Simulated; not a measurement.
# Timings for C2H4FMg: PBE, B3LYP and more

C2H4FMg has 8 atoms, and is taken here with a charge of +1 and with spin multiplicity 1. A run at the B3LYP-D4/def2-TZVPP level (181 basis functions) finished in 2.4 s, on 2 threads of an Arm Neoverse V2. Every run below took under ten seconds.

Neighbour distances: Mg–C 2.03 to 2.09 Å, F–H 0.94 Å, C–H 1.09 Å. No bond of normal length joins C2H3Mg and HF, which come within 1.79 Å. Single points, computed with an electronic-structure code. Settings: def2-TZVPP (181 functions). Each one ran with 2 threads of an Arm Neoverse V2.

| Method | Energy (hartree) | HOMO–LUMO gap (eV) | Wall time |
| --- | --- | --- | --- |
| PBE-D4 | −377.77574 | – | 2.9 s |
| r²SCAN-D4 | −377.97548 | – | 6.5 s |
| B3LYP-D4 | −378.12538 | – | 2.4 s |
| PBE0-D4 | −377.78144 | 1.20 | 2.7 s |
| ωB97M-V | −377.99200 | – | 8.0 s |

With matching settings and hardware, r²SCAN-D4 took about 2.2 times as long as PBE-D4, and ωB97M-V about 2.8 times.

The B3LYP-D4 run was launched with `dft run in.yaml --threads 2 --pin off --events-out ev --progress --plain --max-ram 4352MiB`.

Each time is the wall time of a single run on a shared host, where other jobs can slow it. The times of the program are those of a development build of December 2026. Unless noted, its times include a search for a lower state from other starts. Results belong to these settings; their convergence is not shown here.
